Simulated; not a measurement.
# The cost of calculations on C2H5BSe

C2H5BSe has 9 atoms, and is taken here with a charge of −1 and with spin multiplicity 2. A run at the ωB97X-V/def2-mTZVP level (108 basis functions) finished in 26 s, on 2 threads of an Intel Xeon Platinum 8488C (Sapphire Rapids). Every run below took under a minute.

Neighbour distances include: B–Se 1.92 Å, C–C 1.34 Å, B–C 1.53 Å, Se–H 1.47 Å. Single points, run with an electronic-structure code. Settings: unrestricted. Each run used 2 threads of an Intel Xeon Platinum 8488C (Sapphire Rapids).

| Method | Basis | Energy (hartree) | Wall time | Notes |
| --- | --- | --- | --- | --- |
| RPBE | def2-SVPD (141 functions) | −2505.13984 | 5.5 s |  |
| ωB97X-V | def2-mTZVP (108 functions) | −2505.38530 | 26 s | density fitting; also forces |

No ratio is drawn from the two times, since the runs differ in settings.

The ωB97X-V/def2-mTZVP run was launched with `dft run in.yaml --threads 2 --pin off --events-out ev --progress --plain --max-ram 4352MiB`.

Times are wall-clock times, each measured once on a shared host, where other jobs can slow it. The program was a development build of December 2026, and later builds may differ in speed. Unless noted, its times include a search for a lower state from other starts. The results hold for the settings shown, and need not be converged.
